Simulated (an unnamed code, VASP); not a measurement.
# What r²SCAN cost for K3LuS3

The system is a crystal of composition K3LuS3. A relaxation of cell and atoms at the r²SCAN+rVV10 level (7 atoms, 4×4×4 k mesh) took 91 s in the unnamed code, on 4 threads of an Arm Neoverse V1.

Starting cell: 7 atoms, space group R3m, edges of 5.937 Å, angles of 89.8°, 29.90 Å³ per atom. Relaxation of cell and atoms, computed with the unnamed code. Further output: fields on a grid. Settings: plane waves to 500 eV with PAW; a 4×4×4 k mesh; no spin polarisation. r²SCAN+rVV10 took 91 s on 4 threads of an Arm Neoverse V1. Result: relaxed volume 30.24 Å³/atom, gap 2.23 eV.

The cell is the same as at the start above. Single point with forces and stress, run with VASP 6.6.1. Settings: plane waves to 600 eV with PAW (K_sv, Lu, S); a 4×4×4 k mesh; no spin polarisation. PBEsol result: gap 2.10 eV, pressure 0.1 GPa, largest force 0.042 eV/Å.

The r²SCAN+rVV10 run was launched with `dft run input.yaml --threads 4 --pin off --max-ram 4608MiB --backend cpu --events-out ev --progress --plain --runs-dir out`.

Each time is the wall time of a single run on a host shared with other jobs, which makes it rough. The times of the unnamed code are those of a development build of December 2026. Gaps are read on the k mesh, which can miss the band edges. Results belong to these settings; their convergence is not shown here.
